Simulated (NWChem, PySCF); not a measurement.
# C2H2ClF: results and run times by method

C2H2ClF (SMILES C=C(F)Cl) has 6 atoms, and is taken here as neutral and with spin multiplicity 1. A run at the MP2/x2c-TZVPPall level (163 basis functions) finished in 12 s in PySCF, on 1 thread of an Arm Neoverse V2.

Neighbour distances: C–Cl 1.71 Å, C–F 1.32 Å, C–C 1.32 Å, C–H 1.08 Å. The geometry need not be a minimum. Single points, computed with PySCF 2.14.0.

| Method | Basis | Energy (hartree) | Correlation energy (hartree) | HOMO–LUMO gap (eV) | Dipole (D) | Wall time | Hardware | Notes |
| --- | --- | --- | --- | --- | --- | --- | --- | --- |
| BLYP | def2-SVP (70 functions) | −637.09547 | – | 5.43 | 0.90 | 21 s | 1 thread, Intel Xeon at 2.7 GHz | also forces |
| HF | def2-SVP (70 functions) | −635.51368 | – | 14.61 | 1.53 | 5.1 s | 1 thread, Intel Xeon at 2.7 GHz | also forces |
| B3LYP | 6-31G* (68 functions) | −637.41394 | – | 7.36 | 1.21 | 24 s | 1 thread, Intel Xeon at 2.7 GHz | Cartesian functions; also forces |
| PBE0 | def2-SVP (70 functions) | −636.80454 | – | 7.75 | 1.17 | 32 s | 1 thread, Intel Xeon at 2.7 GHz | also forces |
| B2PLYP | pob-TZVP (88 functions) | −638.53117 | – | – | – | 14 s | 1 thread, Intel Xeon at 2.5 GHz (Skylake/Cascade Lake) | sfX2C |
| MP2 | x2c-SVPall (70 functions) | −637.60272 | −0.58140 | – | – | 1.2 s | 1 thread, Arm Neoverse V2 | 8 frozen orbitals; sfX2C |
| MP2 | x2c-TZVPPall (163 functions) | −638.17123 | −0.75582 | – | – | 12 s | 1 thread, Arm Neoverse V2 | 8 frozen orbitals; sfX2C |

On like hardware and at like settings, PBE0/def2-SVP took about 1.5 times as long as BLYP/def2-SVP. No ratio to BLYP/def2-SVP is drawn for the other higher levels, since the runs differ in hardware or settings.

The geometry is the same as above. Single points, computed with NWChem 7.3.0.

| Method | Basis | Energy (hartree) | Correlation energy (hartree) | Dipole (D) | Hardware | Notes |
| --- | --- | --- | --- | --- | --- | --- |
| TPSS-D3(0) | 6-31G* | −637.43859 | – | – | 1 thread, AMD EPYC 9R45 (Zen 5) |  |
| CAM-B3LYP-D3(0) | def2-SVP (70 functions) | −637.08783 | – | 1.15 | 1 thread, Intel Xeon 6975P-C (Granite Rapids) |  |
| MP2 | STO-3G (26 functions) | −628.67518 | −0.14215 | – | 1 thread, Intel Xeon 6975P-C (Granite Rapids) | 8 frozen orbitals |

No ratio to TPSS-D3(0)/6-31G* is drawn for CAM-B3LYP-D3(0)/def2-SVP or MP2/STO-3G, since the runs differ in hardware and settings.

The MP2/x2c-TZVPPall run was launched with `OMP_NUM_THREADS=1 python run.py`.

Times are wall-clock times, each measured once on a shared host, where other jobs can slow it. The results hold for the settings shown, and need not be converged.
